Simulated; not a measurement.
# YSi6 at 4 levels of theory: results, times and hardware

YSi6 has 7 atoms, and is taken here with a charge of +1 and with spin multiplicity 1. A run at the CCSD(T)/def2-SVP level (139 basis functions) needed 29 s, on 4 threads of an Intel Xeon Platinum 8259CL (Cascade Lake), building on an earlier run. Every run below took under a minute.

Neighbour distances: Y–Si 2.74 to 3.54 Å, Si–Si 2.37 to 2.64 Å. Single points, computed with an electronic-structure code. Settings: no search from other starts; core potential. Each run used 4 threads of an Intel Xeon Platinum 8259CL (Cascade Lake).
- PBE-D4 (def2-TZVP, 262 functions; started from an earlier run): 8.0 s; energy −1774.25179 hartree, HOMO–LUMO gap 0.12 eV
- r²SCAN-D4 (def2-TZVP, 262 functions; started from an earlier run): 13 s; energy −1774.93636 hartree, HOMO–LUMO gap 0.18 eV
- PBE0-D4 (def2-TZVP, 262 functions): 15 s; energy −1774.36095 hartree, HOMO–LUMO gap 1.40 eV
- CCSD(T) (def2-SVP, 139 functions; 30 frozen orbitals; started from an earlier run): 29 s; energy −1771.39229 hartree, correlation energy −0.83956 hartree

No ratio to PBE-D4/def2-TZVP is drawn for r²SCAN-D4/def2-TZVP, PBE0-D4/def2-TZVP or CCSD(T)/def2-SVP, because of different settings or a start from an earlier run.

The CCSD(T)/def2-SVP run was launched with `dft run in.yaml --threads 4 --pin off --events-out ev --progress --plain --max-ram 8704MiB`.

Times are wall-clock times, each measured once on a host shared with other jobs, which makes it rough. The times of the program are those of a development build of December 2026. Results belong to these settings; their convergence is not shown here.
